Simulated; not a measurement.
# How long does MP2 take for SiNH2OClF?

SiNH2OClF (SMILES [NH][Si](O)(F)Cl) has 7 atoms, and is taken here as neutral and with spin multiplicity 2. A run at the MP2/def2-TZVPP level (205 basis functions) finished in 14 s, on 2 threads of an Arm Neoverse N1.

Neighbour distances include: Si–Cl 2.07 Å, Si–F 1.62 Å, Si–O 1.65 Å, Si–N 1.74 Å. Single points, run with an electronic-structure code. Settings: unrestricted. Each run used 2 threads of an Arm Neoverse N1.

| Method | Basis | Energy (hartree) | Correlation energy (hartree) | Dipole (D) | Wall time | Notes |
| --- | --- | --- | --- | --- | --- | --- |
| PBE0 | def2-TZVPD (224 functions) | −980.46726 | – | 1.71 | 24 s | also forces |
| MP2 | def2-TZVPP (205 functions) | −979.59902 | −0.95742 | – | 14 s | 13 frozen orbitals |
| CCSD(T) | def2-SVP (88 functions) | −978.84244 | −0.77240 | – | 31 s | 13 frozen orbitals |

No ratio to PBE0/def2-TZVPD is drawn for MP2/def2-TZVPP or CCSD(T)/def2-SVP, since the runs differ in settings.

Another geometry was used too. Neighbour distances include: Si–Cl 2.02 Å, Si–F 1.61 Å, Si–O 1.60 Å, Si–N 1.68 Å. Single point, run with an electronic-structure code. Settings: def2-SVP (88 functions); unrestricted; no search from other starts. r²SCAN-D4 took 5.4 s on 2 threads of an Arm Neoverse N1. Result: energy −980.25103 hartree.

The MP2/def2-TZVPP run was launched with `dft run input.yaml --threads 2 --pin off --max-ram 4350MiB --events-out events.jsonl --progress --plain --runs-dir runs`.

Times are wall-clock times, each measured once on a shared host, where other jobs can slow it. The times of the program are those of a development build of December 2026. Unless noted, its times include a search for a lower state from other starts. The results hold for the settings shown, and need not be converged.
